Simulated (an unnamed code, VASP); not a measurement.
# What PBEsol and r²SCAN cost for Cs2InBiF6

The system is a crystal of composition Cs2InBiF6. A run at the r²SCAN level (10 atoms, 4×4×4 k mesh) finished in 9.2 min in VASP, with 1 MPI rank on an Intel Xeon.

Cell: 10 atoms, space group Fm-3m, edges of 6.974 Å, angles of 60°, 23.99 Å³ per atom. Single points with forces and stress, run with VASP 6.6.1. Settings: a 4×4×4 k mesh; no spin polarisation.

| Method | Basis | Gap (eV) | Pressure (GPa) | Largest force (eV/Å) | Wall time | Hardware | Notes |
| --- | --- | --- | --- | --- | --- | --- | --- |
| PBEsol | PAW (Bi_d, Cs_sv, F, In_d), 520 eV | 2.24 | −2.0 | 0.091 | 3.9 min | 1 MPI rank, AMD EPYC 7R43 (Zen 3) |  |
| r²SCAN | PAW (Bi_d, Cs_sv, F, In_d), 660 eV | 2.60 | −1.8 | 0.105 | 9.2 min | 1 MPI rank, Intel Xeon | also fields on a grid |

No cost ratio is given, since the runs differ in hardware and settings. The time of r²SCAN includes a first step with PBE, which took 2.7 min. A busy host probably lengthened the run of PBEsol.

The starting cell is the same as above. Relaxation of cell and atoms, run with the unnamed code. Further output: fields on a grid. Settings: plane waves to 500 eV with PAW; a 4×4×4 k mesh; no spin polarisation; r²SCAN. Result: relaxed volume 22.82 Å³/atom, gap 2.36 eV.

Each step of the r²SCAN (VASP) run was launched with `mpirun -np 1 vasp_std > vasp.out`.

Times are wall-clock times, each measured once on a shared host, where other jobs can slow it. Gaps are read on the k mesh, which can miss the band edges. The results hold for the settings shown, and need not be converged.
